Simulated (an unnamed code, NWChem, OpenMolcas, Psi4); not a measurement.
# How long does CCSD(T) take for BSiH5?

BSiH5 (SMILES B[SiH3]) has 7 atoms, and is taken here as neutral and with spin multiplicity 3, which need not be its ground state. A run at the CCSD(T)/def2-TZVP level (98 basis functions) finished in 43 s in the unnamed code, on 1 thread of an Arm Neoverse V1.

Neighbour distances: B–Si 2.01 Å, Si–H 1.49 Å, B–H 1.19 to 1.20 Å. Single points, run with the unnamed code. Settings: unrestricted.

| Method | Basis | Energy (hartree) | Correlation energy (hartree) | Wall time | Hardware | Notes |
| --- | --- | --- | --- | --- | --- | --- |
| BLYP | def2-TZVP (98 functions) | −317.15750 | – | 8.7 s | 1 thread, Arm Neoverse V1 |  |
| SVWN5 | def2-TZVP (98 functions) | −315.68214 | – | 5.4 s | 1 thread, Arm Neoverse V1 |  |
| r²SCAN | def2-TZVP (98 functions) | −317.14054 | – | 18 s | 1 thread, Arm Neoverse V1 |  |
| HF | def2-TZVP (98 functions) | −316.38113 | – | 3.3 s | 1 thread, Arm Neoverse V1 |  |
| HSE06 | def2-TZVP (98 functions) | −317.01016 | – | 15 s | 1 thread, Arm Neoverse V1 |  |
| PBE0 | def2-TZVP (98 functions) | −317.01957 | – | 12 s | 1 thread, Arm Neoverse V1 |  |
| ωB97M-V | def2-TZVP (98 functions) | −317.11838 | – | 87 s | 1 thread, Arm Neoverse V1 |  |
| B2PLYP | def2-TZVP (98 functions) | −317.01833 | – | 14 s | 1 thread, Arm Neoverse V1 | 6 frozen orbitals |
| MP2 | def2-TZVP (98 functions) | −316.58833 | −0.20720 | 3.3 s | 1 thread, Arm Neoverse V1 | 6 frozen orbitals |
| RPA@PBE | def2-TZVP (98 functions) | −316.80815 | −0.45928 | 14 s | 1 thread, Arm Neoverse V1 | 6 frozen orbitals |
| CCSD(T) | def2-TZVP (98 functions) | −316.64212 | −0.26099 | 43 s | 1 thread, Arm Neoverse V1 | 6 frozen orbitals |
| CCSDT | STO-3G (19 functions) | −312.77138 | −0.10489 | 0.66 s | 1 thread, Arm Neoverse V2 | 6 frozen orbitals |
| CCSDT(Q) | STO-3G (19 functions) | −312.77139 | −0.10489 | 0.88 s | 1 thread, Arm Neoverse V2 | 6 frozen orbitals |
| CCSDTQ | STO-3G (19 functions) | −312.77139 | −0.10490 | 26 s | 1 thread, Arm Neoverse V2 | 6 frozen orbitals |
| full CI | STO-3G (19 functions) | −312.77134 | – | 14 s | 1 thread, Arm Neoverse V2 | 6 frozen orbitals |

No ratio to BLYP/def2-TZVP is drawn for the higher levels, because of different hardware or settings or searches for a lower state. MP2/def2-TZVP gives 79 % of the correlation energy of CCSD(T)/def2-TZVP.

The geometry is the same as above. Single points, run with Psi4 1.11. Settings: def2-TZVP (98 functions); unrestricted.

| Method | Energy (hartree) | Correlation energy (hartree) | Dipole (D) | Hardware | Notes |
| --- | --- | --- | --- | --- | --- |
| PBE | −316.98022 | – | 1.64 | 1 thread, AMD EPYC 9B45 (Zen 5) |  |
| r²SCAN | −317.14053 | – | 1.72 | 1 thread, AMD EPYC 9B45 (Zen 5) | also forces |
| HF | −316.38113 | – | 1.98 | 1 thread, AMD EPYC 9B45 (Zen 5) |  |
| ωB97M-V | −317.11838 | – | 1.69 | 1 thread, Intel Xeon Platinum 8259CL (Cascade Lake) |  |
| DSD-PBEP86 | −316.82132 | – | – | 1 thread, Intel Xeon Platinum 8259CL (Cascade Lake) | 6 frozen orbitals; density fitting for correlation |
| MP2 | −316.58833 | −0.20720 | – | 1 thread, AMD EPYC 9B45 (Zen 5) | 6 frozen orbitals |
| MP3 | −316.62559 | −0.24446 | – | 1 thread, Intel Xeon Platinum 8259CL (Cascade Lake) | 6 frozen orbitals |
| CCSD | −316.63457 | −0.25344 | – | 1 thread, AMD EPYC 9B45 (Zen 5) | 6 frozen orbitals |

MP2 gives 82 % of the correlation energy of CCSD.

The geometry is the same as above. Single points, computed with OpenMolcas 26.06. Settings: def2-TZVP (98 functions); unrestricted. Hardware for each run: 1 thread of an Intel Xeon Platinum 8259CL (Cascade Lake).

| Method | Energy (hartree) | Dipole (D) |
| --- | --- | --- |
| PBE | −316.98022 | 1.64 |
| r²SCAN | −317.14055 | 1.72 |
| HF | −316.38113 | 1.98 |
| B3LYP | −317.21685 | 1.71 |

The geometry is the same as above. Single points, run with NWChem 7.3.0. Settings: def2-TZVP (98 functions); unrestricted. Hardware for each run: 1 thread of an Intel Xeon at 2.3 GHz.

| Method | Energy (hartree) | Correlation energy (hartree) | Dipole (D) | Notes |
| --- | --- | --- | --- | --- |
| PBE | −316.98022 | – | 1.64 |  |
| HF | −316.38113 | – | 1.98 |  |
| PBE0 | −317.01957 | – | 1.71 |  |
| MP2 | −316.58833 | −0.20720 | – | 6 frozen orbitals |

The CCSD(T)/def2-TZVP run was launched with `dft run job.yaml --threads 1 --pin off --max-ram 3480MiB --events-out events.jsonl --progress --plain --runs-dir runs`.

Times are wall-clock times, each measured once on a host shared with other jobs, which makes it rough. The unnamed code was a development build of December 2026, and later builds may differ in speed. Unless noted, its times include a search for a lower state from other starts. The results hold for the settings shown, and need not be converged.
